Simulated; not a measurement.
# How long does CCSD(T) take for CH2GaSi?

CH2GaSi (SMILES [CH2]1[Si][Ga]1) has 5 atoms, and is taken here as neutral and with spin multiplicity 2. A run at the CCSD(T)/def2-SVP level (74 basis functions) needed 15 s, on 1 thread of an Arm Neoverse V2. Every run below took under a minute.

Neighbour distances: Ga–Si 2.45 Å, Ga–C 2.36 Å, Si–C 1.80 Å, C–H 1.11 Å. Single points, computed with an electronic-structure code. Settings: unrestricted. Each one ran with 1 thread of an Arm Neoverse V2.

| Method | Basis | Energy (hartree) | Correlation energy (hartree) | Dipole (D) | Wall time | Notes |
| --- | --- | --- | --- | --- | --- | --- |
| PBE0 | def2-TZVPD (152 functions) | −2253.17390 | – | 1.39 | 17 s | also forces |
| MP2 | def2-TZVPP (149 functions) | −2251.61219 | −0.46037 | – | 24 s | 15 frozen orbitals |
| CCSD(T) | def2-SVP (74 functions) | −2251.20731 | −0.45100 | – | 15 s | 15 frozen orbitals |

No ratio to PBE0/def2-TZVPD is drawn for MP2/def2-TZVPP or CCSD(T)/def2-SVP, since the runs differ in settings. ⟨S²⟩ of the unrestricted determinant reaches 1.05, against 0.75 for a pure spin state.

Another geometry was used too. Neighbour distances: Ga–Si 2.69 Å, Ga–C 2.23 Å, Si–C 1.88 Å, C–H 1.10 Å. Single point, run with an electronic-structure code. Settings: def2-SVP (74 functions); unrestricted; no search from other starts. r²SCAN-D4 took 8.1 s on 1 thread of an Arm Neoverse V2. Result: energy −2253.12804 hartree.

The CCSD(T)/def2-SVP run was launched with `dft run input.yaml --threads 1 --pin off --max-ram 2610MiB --events-out events.jsonl --progress --plain --runs-dir runs`.

Times are wall-clock times, each measured once on a shared host, where other jobs can slow it. The times of the program are those of a development build of December 2026. Unless noted, its times include a search for a lower state from other starts. The results hold for the settings shown, and need not be converged.
